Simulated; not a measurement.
# BaMgS2: results and run times by method

The system is a crystal of composition BaMgS2. A run at the HSE06 level (4 atoms, 4×4×4 k mesh) took 26 s, on 4 threads of an Intel Xeon Platinum 8259CL (Cascade Lake).

Cell: 4 atoms, space group R-3m, edges of 7.179 Å, angles of 33.2°, 24.63 Å³ per atom. Single points, run with an electronic-structure code. Settings: no spin polarisation.
- PBE (plane waves to 420 eV with PAW; 6×6×6 mesh; also forces and stress): 1.6 s on 4 threads of an Intel Xeon Platinum 8259CL (Cascade Lake); gap 2.03 eV, pressure 0.4 GPa, largest force 0.036 eV/Å
- r²SCAN (plane waves to 500 eV with PAW; 6×6×6 mesh; also bands on a path and Wannier functions): 41 s on 4 threads of an Arm Neoverse N1; gap 2.38 eV
- HSE06 (plane waves to 420 eV with PAW; 4×4×4 mesh; also forces and stress): 26 s on 4 threads of an Intel Xeon Platinum 8259CL (Cascade Lake); gap 2.92 eV, pressure −0.5 GPa, largest force 0.036 eV/Å

No ratio to PBE is drawn for r²SCAN or HSE06, since the runs differ in hardware or settings.

The HSE06 run was launched with `dft run input.yaml --threads 4 --pin off --max-ram 3686MiB --backend cpu --events-out ev --progress --plain --runs-dir out`.

Times are wall-clock times, each measured once on a host shared with other jobs, which makes it rough. The times of the program are those of a development build of December 2026. Gaps are read on the k mesh, which can miss the band edges. Results belong to these settings; their convergence is not shown here.
